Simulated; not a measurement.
# Timings for TaNH2SF2: revPBE and PBE0-DH

TaNH2SF2 (SMILES [NH2][Ta]([F])([F])=[S]) has 7 atoms, and is taken here as neutral and with spin multiplicity 3, which need not be its ground state. A run at the PBE0-DH/def2-TZVP level (182 basis functions) needed 85 s, on 4 threads of an Arm Neoverse V2. Every run below took under five minutes.

Neighbour distances: Ta–S 2.16 Å, Ta–F 1.87 Å, Ta–N 1.95 Å, N–H 1.01 Å. Single points with forces, run with an electronic-structure code. Settings: unrestricted; core potential. Each run used 4 threads of an Arm Neoverse V2.
- revPBE-D4 (def2-mTZVPP, 145 functions): 14 s; energy −710.99007 hartree, dipole 2.03 D
- PBE0-DH (def2-TZVP, 182 functions; 8 frozen orbitals): 85 s; energy −710.61820 hartree

No ratio is drawn from the two times, since the runs differ in settings.

The PBE0-DH/def2-TZVP run was launched with `dft run in.yaml --threads 4 --pin off --events-out ev --progress --plain --max-ram 10444MiB`.

Each time is the wall time of a single run on a shared host, where other jobs can slow it. The program was a development build of December 2026, and later builds may differ in speed. Unless noted, its times include a search for a lower state from other starts. Results belong to these settings; their convergence is not shown here.
